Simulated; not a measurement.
VPt: results and run times by method

The system is a crystal of composition VPt. A relaxation of cell and atoms at the r²SCAN level (4 atoms, 10×18×10 k mesh) needed 25 min, on 1 thread of an Arm Neoverse V2.

Starting cell: 4 atoms, space group Pmma, edges of 4.393, 2.682 and 4.772 Å, angles of 90°, 14.06 Å³ per atom. Relaxations of cell and atoms, run with an electronic-structure code.

Method  Basis        k mesh    Relaxed volume (Å³/atom)  Gap (eV)  Net moment (μB)  Wall time  Hardware                                       Notes
PBE     PAW, 420 eV  4×6×4     14.29                     none      –                9.0 s      1 thread, Intel Xeon 6975P-C (Granite Rapids)  no spin polarisation
r²SCAN  PAW, 500 eV  10×18×10  14.15                     none      1.63             25 min     1 thread, Arm Neoverse V2                      spin-polarised; also populations

No ratio is drawn from the two times, since the runs differ in hardware and settings.

The r²SCAN run was launched with:
    dft run input.yaml --threads 1 --pin off --max-ram 3072MiB --backend cpu --events-out ev --progress --plain --runs-dir out

Each time is the wall time of a single run on a shared host, where other jobs can slow it. The times of the program are those of a development build of December 2026. With spin, its times can include a search for a lower state. Some runs may not have reached the lowest state. The results hold for the settings shown, and need not be converged.
